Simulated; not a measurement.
# How long does CCSD(T) take for Ag2H3?

Ag2H3 has 5 atoms, and is taken here with a charge of −1 and with spin multiplicity 1. A run at the CCSD(T)/def2-TZVPPD level (163 basis functions) finished in 80 s, on 4 threads of an Arm Neoverse V1, building on an earlier run. Every run below took under five minutes.

Neighbour distances: Ag–Ag 2.59 Å, Ag–H 1.63 to 1.65 Å. Single points, run with an electronic-structure code. Settings: no search from other starts; core potential; started from an earlier run. Each one ran with 4 threads of an Arm Neoverse V1.

| Method | Basis | Energy (hartree) | Correlation energy (hartree) | HOMO–LUMO gap (eV) | Wall time | Notes |
| --- | --- | --- | --- | --- | --- | --- |
| LDA | def2-TZVPD (107 functions) | −295.25621 | – | 2.17 | 0.55 s |  |
| PBE-D4 | def2-TZVPD (107 functions) | −295.80898 | – | 2.10 | 1.1 s | also forces |
| r²SCAN-D4 | def2-TZVPD (107 functions) | −295.87921 | – | 2.26 | 2.0 s |  |
| LC-ωPBE | def2-TZVPD (107 functions) | −295.79294 | – | 6.55 | 1.1 s |  |
| PBE0-D4 | def2-TZVPD (107 functions) | −295.75233 | – | 3.22 | 0.95 s |  |
| CCSD(T) | def2-TZVPPD (163 functions) | −295.33695 | −1.47719 | – | 80 s | no frozen orbitals |

No ratio to PBE-D4/def2-TZVPD is drawn for the higher levels, since the runs differ in settings.

The CCSD(T)/def2-TZVPPD run was launched with `dft run in.yaml --threads 4 --pin off --events-out ev --progress --plain --max-ram 3916MiB`.

Times are wall-clock times, each measured once on a host shared with other jobs, which makes it rough. The times of the program are those of a development build of December 2026. The results hold for the settings shown, and need not be converged.
